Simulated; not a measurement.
# How long does CCSDT(Q) take for GaAlHCl?

GaAlHCl has 4 atoms, and is taken here as neutral and with spin multiplicity 5, which need not be its ground state. A run at the CCSDT(Q)/cc-pVDZ level (68 basis functions) took 84 s, on 1 thread of an Arm Neoverse V2.

Neighbour distances: Ga–Cl 2.17 Å, Ga–Al 2.48 Å, Ga–H 1.57 Å. Single points, run with an electronic-structure code. Each one ran with 1 thread of an Arm Neoverse V2.

| Method | Basis | Energy (hartree) | Correlation energy (hartree) | Dipole (D) | Wall time | Notes |
| --- | --- | --- | --- | --- | --- | --- |
| LDA | cc-pVDZ (68 functions) | −2622.32391 | – | – | 6.5 s | unrestricted |
| PBE | cc-pVDZ (68 functions) | −2627.29073 | – | – | 13 s | unrestricted |
| r²SCAN | cc-pVDZ (68 functions) | −2627.84697 | – | 1.17 | 22 s | unrestricted; also forces |
| HF | cc-pVDZ (68 functions) | −2625.12241 | – | – | 2.4 s | unrestricted |
| B3LYP | cc-pVDZ (68 functions) | −2627.97833 | – | – | 4.8 s | unrestricted |
| HSE06 | cc-pVDZ (68 functions) | −2627.37560 | – | – | 4.7 s | unrestricted |
| PBE0 | cc-pVDZ (68 functions) | −2627.38939 | – | 1.21 | 5.5 s | unrestricted; also forces |
| B2PLYP | cc-pVDZ (68 functions) | −2627.20891 | – | – | 4.3 s | 24 frozen orbitals; unrestricted |
| MP2 | 6-31G (57 functions) | −2624.83213 | −0.07901 | – | 3.5 s | 24 frozen orbitals; unrestricted |
| RPA@PBE | cc-pVDZ (68 functions) | −2625.47528 | −0.41470 | – | 19 s | 24 frozen orbitals; unrestricted |
| MRCISD+Q(4,6) | STO-3G (37 functions) | −2595.15769 | – | – | 2.0 s | frozen core; restricted open-shell; no search from other starts |
| CCSD(T) | cc-pVDZ (68 functions) | −2625.36072 | −0.23831 | – | 24 s | 24 frozen orbitals; unrestricted; also forces |
| CCSDT | 6-31G (57 functions) | −2624.85639 | −0.10463 | – | 39 s | 24 frozen orbitals; restricted open-shell |
| CCSDT(Q) | cc-pVDZ (68 functions) | −2625.36281 | −0.24039 | – | 84 s | 24 frozen orbitals; unrestricted |

No ratio to PBE/cc-pVDZ is drawn for the higher levels, because of different settings or searches for a lower state. CCSDT(Q)/cc-pVDZ lies 2.09 millihartree below CCSD(T)/cc-pVDZ.

The CCSDT(Q)/cc-pVDZ run was launched with `dft run in.yaml --threads 1 --pin off --events-out ev --progress --plain --max-ram 2393MiB`.

Each time is the wall time of a single run on a shared host, where other jobs can slow it. The program was a development build of December 2026, and later builds may differ in speed. Unless noted, its times include a search for a lower state from other starts. The results hold for the settings shown, and need not be converged.
